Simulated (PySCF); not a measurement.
# C4H4B: results and run times by method

C4H4B (SMILES B1[C-]=CC=C1) has 9 atoms, and is taken here with a charge of −1 and with spin multiplicity 1. A run at the PBE0-D3(BJ)/def2-TZVPD level (221 basis functions) took 14 s in PySCF, on 1 thread of an Arm Neoverse N1. Every run below took under a minute.

Neighbour distances: C–C 1.37 to 1.50 Å, B–C 1.55 to 1.59 Å, C–H 1.10 to 1.11 Å, B–H 1.23 Å. Single points, computed with PySCF 2.14.0 (with in-house routines). Settings: density fitting. Hardware for each run: 1 thread of an Arm Neoverse N1.
- HSE06 (ma-def2-TZVP, 199 functions): 34 s; energy −179.41039 hartree, HOMO–LUMO gap 1.76 eV
- PBE0-D3(BJ) (def2-TZVPD, 221 functions): 14 s; energy −179.40002 hartree, HOMO–LUMO gap 2.55 eV
- ωB97X-D3(BJ) (ma-def2-TZVP, 199 functions): 15 s; energy −179.71608 hartree, HOMO–LUMO gap 5.58 eV

No ratio to HSE06/ma-def2-TZVP is drawn for PBE0-D3(BJ)/def2-TZVPD, since the runs differ in settings. The highest filled level lies above zero in at least one run, where the extra charge is then held only by the finite basis.

Times are wall-clock times, each measured once on a shared host, where other jobs can slow it. Results belong to these settings; their convergence is not shown here.
